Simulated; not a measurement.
# Timings for CH10GeSi2: HF and r²SCAN

CH10GeSi2 (SMILES [SiH3][CH]([SiH3])[GeH3]) has 14 atoms, and is taken here as neutral and with spin multiplicity 1. A run at the r²SCAN-D4/def2-SVP level (132 basis functions) needed 2.0 s, on 2 threads of an Intel Xeon Platinum 8375C (Ice Lake). Every run below took under ten seconds.

Neighbour distances include: Ge–C 1.97 Å, Si–C 1.90 Å, Ge–H 1.50 Å, Si–H 1.46 to 1.47 Å. Single points, run with an electronic-structure code. Hardware for each run: 2 threads of an Intel Xeon Platinum 8375C (Ice Lake).
- r²SCAN-D4 (def2-SVP, 132 functions; no search from other starts): 2.0 s; energy −2699.53337 hartree
- HF (STO-3G, 51 functions): 0.34 s; energy −2666.22719 hartree

No ratio is drawn from the two times, since the runs differ in settings.

The r²SCAN-D4/def2-SVP run was launched with `dft run input.yaml --threads 2 --pin off --max-ram 4350MiB --events-out events.jsonl --progress --plain --runs-dir runs`.

Each time is the wall time of a single run on a shared host, where other jobs can slow it. The program was a development build of December 2026, and later builds may differ in speed. Unless noted, its times include a search for a lower state from other starts. The results hold for the settings shown, and need not be converged.
